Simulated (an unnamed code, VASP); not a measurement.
CdAsP at 2 levels of theory: results, times and hardware

The system is a crystal of composition CdAsP. A relaxation of cell and atoms at the r²SCAN+rVV10 level (6 atoms, 8×8×2 k mesh) needed 72 min in VASP, with 1 MPI rank on an Intel Xeon.

Starting cell: 6 atoms, space group Pmmn, edges of 3.399, 3.389 and 10.545 Å, angles of 90°, 20.24 Å³ per atom. Relaxation of cell and atoms, computed with VASP 6.6.1. Settings: plane waves to 550 eV with PAW (As, Cd, P); an 8×8×2 k mesh; no spin polarisation. r²SCAN+rVV10 took 72 min with 1 MPI rank on an Intel Xeon. Result: relaxed volume 20.79 Å³/atom, no gap.

The time of r²SCAN+rVV10 includes a first relaxation with PBE, which took 15 min.

Starting cell: 12 atoms, space group P1, edges of 6.786, 3.403 and 10.574 Å, angles of 89.8°, 91° and 91.6°, 20.33 Å³ per atom. Relaxation of cell and atoms, computed with the unnamed code. Further output: fields on a grid. Settings: plane waves to 420 eV with PAW; a 4×6×2 k mesh; no spin polarisation; PBEsol. Result: relaxed volume 21.63 Å³/atom, no gap.

Each step of the r²SCAN+rVV10 run was launched with:
    mpirun -np 1 vasp_std > vasp.out

Each time is the wall time of a single run on a shared host, where other jobs can slow it. The unnamed code was a development build of December 2026. Results belong to these settings; their convergence is not shown here.
